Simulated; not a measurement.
# What r²SCAN and PBE0 cost for BNH3O2Cl

BNH3O2Cl (SMILES NOB(O)Cl) has 8 atoms, and is taken here as neutral and with spin multiplicity 3, which need not be its ground state. A run at the PBE0/def2-TZVPD level (227 basis functions) finished in 22 s, on 1 thread of an Intel Xeon 6975P-C (Granite Rapids).

Neighbour distances include: B–Cl 1.78 Å, N–O 1.44 Å, B–O 1.35 Å, O–H 0.96 Å. Single point, computed with an electronic-structure code. Settings: def2-TZVPD (227 functions); unrestricted. PBE0 took 22 s on 1 thread of an Intel Xeon 6975P-C (Granite Rapids). Result: energy −691.63780 hartree.

Another geometry was used too. Neighbour distances include: B–Cl 1.75 Å, N–O 1.42 Å, B–O 1.34 to 1.35 Å, O–H 0.96 Å. Single point, computed with an electronic-structure code. Settings: def2-SVP (89 functions); unrestricted; no search from other starts. r²SCAN-D4 took 3.0 s on 1 thread of an Intel Xeon 6975P-C (Granite Rapids). Result: energy −691.45196 hartree.

The PBE0/def2-TZVPD run was launched with `dft run input.yaml --threads 1 --pin off --max-ram 2610MiB --events-out events.jsonl --progress --plain --runs-dir runs`.

Each time is the wall time of a single run on a shared host, where other jobs can slow it. The program was a development build of December 2026, and later builds may differ in speed. Unless noted, its times include a search for a lower state from other starts. Results belong to these settings; their convergence is not shown here.
